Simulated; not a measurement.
# C2H5FGa at 11 levels of theory: results, times and hardware

C2H5FGa (SMILES [CH2][Ga]([CH3])[F]) has 9 atoms, and is taken here as neutral and with spin multiplicity 2. A run at the CCSD(T)/def2-TZVPP level (211 basis functions) took 6.0 min, on 4 threads of an Arm Neoverse V1. Every run below took under ten minutes.

Neighbour distances: Ga–F 1.77 Å, Ga–C 1.92 to 1.95 Å, C–H 1.09 Å. Single points, run with an electronic-structure code. Settings: unrestricted. Each run used 4 threads of an Arm Neoverse V1.

| Method | Basis | Energy (hartree) | Correlation energy (hartree) | Dipole (D) | Wall time | Notes |
| --- | --- | --- | --- | --- | --- | --- |
| LDA | def2-TZVPP (211 functions) | −2099.55285 | – | – | 2.0 s |  |
| BLYP-D4 | def2-TZVPP (211 functions) | −2104.01572 | – | – | 2.6 s |  |
| B97M-V | def2-TZVPP (211 functions) | −2103.58121 | – | – | 10 s |  |
| r²SCAN-D4 | def2-TZVPP (211 functions) | −2103.89072 | – | 2.76 | 5.5 s | also forces |
| HSE06-D4 | def2-TZVPP (211 functions) | −2103.53246 | – | – | 4.2 s |  |
| LC-ωPBE | def2-TZVPP (211 functions) | −2103.63643 | – | – | 3.3 s |  |
| PBE0-D4 | def2-TZVPP (211 functions) | −2103.54247 | – | – | 3.8 s |  |
| PBE-QIDH | def2-TZVPP (211 functions) | −2103.17979 | – | – | 6.0 s | 12 frozen orbitals |
| MP2 | def2-QZVPP (410 functions) | −2102.56320 | −1.09144 | – | 23 s | 12 frozen orbitals |
| RPA@PBE | def2-TZVPP (211 functions) | −2102.64067 | −1.28014 | – | 6.0 s | 12 frozen orbitals |
| CCSD(T) | def2-TZVPP (211 functions) | −2102.27508 | −0.85212 | – | 6.0 min | 12 frozen orbitals |

No ratio to LDA/def2-TZVPP is drawn for the higher levels, because of different settings or searches for a lower state.

The CCSD(T)/def2-TZVPP run was launched with `dft run in.yaml --threads 4 --pin off --events-out ev --progress --plain --max-ram 10444MiB`.

Each time is the wall time of a single run on a shared host, where other jobs can slow it. The program was a development build of December 2026, and later builds may differ in speed. Unless noted, its times include a search for a lower state from other starts. The results hold for the settings shown, and need not be converged.
